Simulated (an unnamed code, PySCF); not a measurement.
# C4H5Br at 3 levels of theory: results, times and hardware

C4H5Br (SMILES C=C1CC1Br) has 10 atoms, and is taken here as neutral and with spin multiplicity 1.

Neighbour distances: C–Br 1.94 Å, C–C 1.31 to 1.51 Å, C–H 1.08 Å. Single points, computed with the unnamed code. Hardware for each run: 2 threads of an Intel Xeon at 2.7 GHz.

| Method | Basis | Energy (hartree) | Wall time | Notes |
| --- | --- | --- | --- | --- |
| r²SCAN-D4 | def2-SVP (113 functions) | −2728.98627 | 2.0 s | no search from other starts |
| HF | STO-3G (43 functions) | −2697.10114 | 0.39 s |  |

No cost ratio is given, since the runs differ in settings.

Another geometry was used too. Neighbour distances: C–Br 1.97 Å, C–C 1.34 to 1.54 Å, C–H 1.03 to 1.08 Å. The geometry need not be a minimum. TDDFT calculation with polarisability, computed with PySCF 2.14.0 (with in-house routines). Settings: def2-SVPD (161 functions); density fitting; PBE0 (5 singlets) on 1 thread of an Arm Neoverse V1. Result: lowest singlet excitation 4.96 eV, HOMO–LUMO gap 6.20 eV.

The r²SCAN-D4/def2-SVP run was launched with `dft run input.yaml --threads 2 --pin off --max-ram 4350MiB --events-out events.jsonl --progress --plain --runs-dir runs`.

Times are wall-clock times, each measured once on a host shared with other jobs, which makes it rough. The unnamed code was a development build of December 2026, and later builds may differ in speed. Unless noted, its times include a search for a lower state from other starts. Results belong to these settings; their convergence is not shown here.
